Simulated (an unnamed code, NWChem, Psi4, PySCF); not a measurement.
# C3O2 at 14 levels of theory: results, times and hardware

C3O2 (SMILES O=C=C=C=O) has 5 atoms, and is taken here as neutral and with spin multiplicity 1.

Neighbour distances: C–O 1.16 Å, C–C 1.27 Å. Single points, run with Psi4 1.11. Settings: 6-311+G** (110 functions).

| Method | Energy (hartree) | Correlation energy (hartree) | HOMO–LUMO gap (eV) | Wall time | Hardware | Notes |
| --- | --- | --- | --- | --- | --- | --- |
| PBE | −264.52580 | – | 4.57 | 16 s | 1 thread, Intel Xeon Platinum 8488C (Sapphire Rapids) |  |
| r²SCAN | −264.67212 | – | 4.97 | 38 s | 1 thread, Intel Xeon Platinum 8488C (Sapphire Rapids) | also forces |
| HF | −263.35022 | – | 12.69 | 4.2 s | 1 thread, AMD EPYC 7R43 (Zen 3) |  |
| HSE06 | −264.53016 | – | 5.83 | 56 s | 1 thread, AMD EPYC 7R43 (Zen 3) | also forces |
| PBE0 | −264.50448 | – | 6.60 | 28 s | 1 thread, AMD EPYC 7R43 (Zen 3) | also forces |
| ωB97M-V | −264.72496 | – | 10.78 | 2.1 min | 1 thread, Intel Xeon Platinum 8259CL (Cascade Lake) |  |
| B2PLYP | −264.58297 | – | – | 23 s | 1 thread, Intel Xeon Platinum 8259CL (Cascade Lake) | 5 frozen orbitals; density fitting for correlation |
| MP2 | −264.13108 | −0.78086 | – | 9.3 s | 1 thread, AMD EPYC 7R43 (Zen 3) | 5 frozen orbitals |
| MP3 | −264.10128 | −0.75106 | – | 12 s | 1 thread, Intel Xeon 6975P-C (Granite Rapids) | 5 frozen orbitals |
| CCSD | −264.11661 | −0.76640 | – | 54 s | 1 thread, AMD EPYC 7R43 (Zen 3) | 5 frozen orbitals |

At the same numerical settings on the same kind of machine, CCSD took about 5.8 times as long as MP2. No ratio to MP2 is drawn for MP3, since the runs differ in hardware. MP2 gives 102 % of the correlation energy of CCSD.

Neighbour distances at the start: C–O 1.18 Å, C–C 1.29 Å. Geometry optimisations, computed with the unnamed code.

| Method | Basis | Energy (hartree) | Hardware | Notes |
| --- | --- | --- | --- | --- |
| LDA | def2-SVP (70 functions) | −262.44125 | 2 threads, Intel Xeon 6975P-C (Granite Rapids) |  |
| r²SCAN-D4 | def2-TZVPP (155 functions) | −264.70489 | 4 threads, Intel Xeon at 2.5 GHz (Skylake/Cascade Lake) |  |
| PBE0-D4 | def2-TZVPP (155 functions) | −264.53865 | 2 threads, Arm Neoverse V2 |  |
| B2PLYP | def2-TZVPP (155 functions) | −264.65087 | 4 threads, Intel Xeon at 2.5 GHz (Skylake/Cascade Lake) | 5 frozen orbitals |

No ratio to LDA/def2-SVP is drawn for r²SCAN-D4/def2-TZVPP, PBE0-D4/def2-TZVPP or B2PLYP/def2-TZVPP, since the runs differ in hardware and settings.

Neighbour distances: C–O 1.16 Å, C–C 1.27 Å. Single points, run with NWChem 7.3.0. Settings: 6-311+G** (110 functions).

| Method | Energy (hartree) | Correlation energy (hartree) | HOMO–LUMO gap (eV) | Hardware | Notes |
| --- | --- | --- | --- | --- | --- |
| PBE | −264.52569 | – | 4.57 | 1 thread, Intel Xeon Platinum 8259CL (Cascade Lake) | also forces |
| r²SCAN | −264.67199 | – | 4.97 | 1 thread, Intel Xeon Platinum 8375C (Ice Lake) | also forces |
| HF | −263.35005 | – | – | 1 thread, Intel Xeon Platinum 8259CL (Cascade Lake) | also forces |
| PBE0 | −264.50436 | – | 6.60 | 1 thread, Intel Xeon Platinum 8375C (Ice Lake) | also forces |
| B2PLYP | −264.58284 | – | – | 1 thread, Intel Xeon Platinum 8259CL (Cascade Lake) | 5 frozen orbitals |
| MP2 | −264.13091 | −0.78085 | – | 1 thread, Intel Xeon Platinum 8259CL (Cascade Lake) | 5 frozen orbitals; also forces |
| CCSD(T) | −264.15922 | −0.80917 | – | 1 thread, Intel Xeon Platinum 8259CL (Cascade Lake) | 5 frozen orbitals |

MP2 gives 97 % of the correlation energy of CCSD(T).

The geometry is the same as just above. Single points, run with PySCF 2.14.0. Settings: 6-311+G** (110 functions). Hardware for each run: 1 thread of an Arm Neoverse V1.

| Method | Energy (hartree) | Correlation energy (hartree) | HOMO–LUMO gap (eV) | Notes |
| --- | --- | --- | --- | --- |
| PBE | −264.52580 | – | 4.57 |  |
| r²SCAN | −264.67213 | – | 4.97 |  |
| PBE0 | −264.50448 | – | 6.60 |  |
| B2PLYP | −264.58297 | – | – | 5 frozen orbitals |
| CCSD(T) | −264.15940 | −0.80918 | – | 5 frozen orbitals |

The CCSD(T)/6-311+G** (NWChem) run was launched with `nwchem c3o2.nw > c3o2.out`.

Each time is the wall time of a single run on a shared host, where other jobs can slow it. The unnamed code was a development build of December 2026. Results belong to these settings; their convergence is not shown here.
